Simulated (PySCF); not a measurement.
# What WP04 and PBE0 cost for C6H11B

C6H11B (SMILES C=CBC1CCC1) has 18 atoms, and is taken here as neutral and with spin multiplicity 1. An NMR calculation at the PBE0/pcSseg-1 level (174 basis functions) finished in 16 s in PySCF, on 1 thread of an Arm Neoverse V2.

Neighbour distances: C–C 1.34 to 1.56 Å, B–C 1.55 to 1.56 Å, C–H 1.10 to 1.11 Å, B–H 1.22 Å. NMR calculations, computed with PySCF 2.14.0 (with in-house routines). Settings: pcSseg-1 (174 functions); density fitting. Each run used 1 thread of an Arm Neoverse V2.

| Method | Mean C shielding (ppm) | Mean H shielding (ppm) | HOMO–LUMO gap (eV) | Wall time | Notes |
| --- | --- | --- | --- | --- | --- |
| PBE0 | 113.0 | 27.48 | 6.21 | 16 s | also field gradients |
| WP04 | 101.2 | 28.09 | 5.48 | 15 s |  |

No ratio is drawn from the two times, since the runs differ in settings.

Times are wall-clock times, each measured once on a shared host, where other jobs can slow it. The results hold for the settings shown, and need not be converged.
